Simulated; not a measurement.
# C2H8AlFO: results and run times by method

C2H8AlFO has 13 atoms, and is taken here as neutral and with spin multiplicity 1. A run at the CCSD(T)/def2-TZVPP level (278 basis functions) finished in 2.4 min, on 8 threads of an Intel Xeon at 2.5 GHz. Every run below took under five minutes.

Neighbour distances include: Al–F 2.18 Å, Al–O 1.71 Å, Al–C 1.95 to 1.98 Å, F–H 0.93 Å. Single points, run with an electronic-structure code. Each run used 8 threads of an Intel Xeon at 2.5 GHz.

| Method | Basis | Energy (hartree) | Correlation energy (hartree) | HOMO–LUMO gap (eV) | Wall time | Notes |
| --- | --- | --- | --- | --- | --- | --- |
| BLYP-D4 | def2-TZVPP (278 functions) | −498.67315 | – | – | 2.7 s |  |
| PBE-D4 | def2-TZVPP (278 functions) | −498.30064 | – | – | 2.6 s |  |
| B97M-V | def2-TZVPP (278 functions) | −498.61174 | – | – | 7.0 s |  |
| r²SCAN-D4 | def2-TZVPP (278 functions) | −498.57490 | – | – | 4.2 s |  |
| HF | STO-3G (37 functions) | −490.41366 | – | – | 0.26 s |  |
| B3LYP-D4 | def2-TZVPP (278 functions) | −498.77426 | – | – | 4.9 s |  |
| PBE0-D4 | def2-TZVPP (278 functions) | −498.34027 | – | 7.31 | 3.8 s |  |
| ωB97M-V | def2-TZVPP (278 functions) | −498.60950 | – | – | 11 s |  |
| PBE-QIDH | def2-TZVPP (278 functions) | −498.21927 | – | – | 10 s | 9 frozen orbitals |
| MP2 | def2-QZVPP (538 functions) | −497.86515 | −1.03482 | – | 25 s | 9 frozen orbitals |
| RPA@PBE | def2-TZVPP (278 functions) | −498.30270 | −1.54547 | – | 8.1 s | 9 frozen orbitals |
| CCSD(T) | def2-TZVPP (278 functions) | −497.84191 | −1.03129 | – | 2.4 min | 9 frozen orbitals |

On like hardware and at like settings, PBE-QIDH/def2-TZVPP took about 3.8 times as long as PBE-D4/def2-TZVPP, RPA@PBE/def2-TZVPP about 3.1 times and CCSD(T)/def2-TZVPP about 55 times. No ratio to PBE-D4/def2-TZVPP is drawn for MP2/def2-QZVPP, since the runs differ in settings.

The CCSD(T)/def2-TZVPP run was launched with `dft run in.yaml --threads 8 --pin off --events-out ev --progress --plain --max-ram 19148MiB`.

Each time is the wall time of a single run on a shared host, where other jobs can slow it. The program was a development build of December 2026, and later builds may differ in speed. Unless noted, its times include a search for a lower state from other starts. The results hold for the settings shown, and need not be converged.
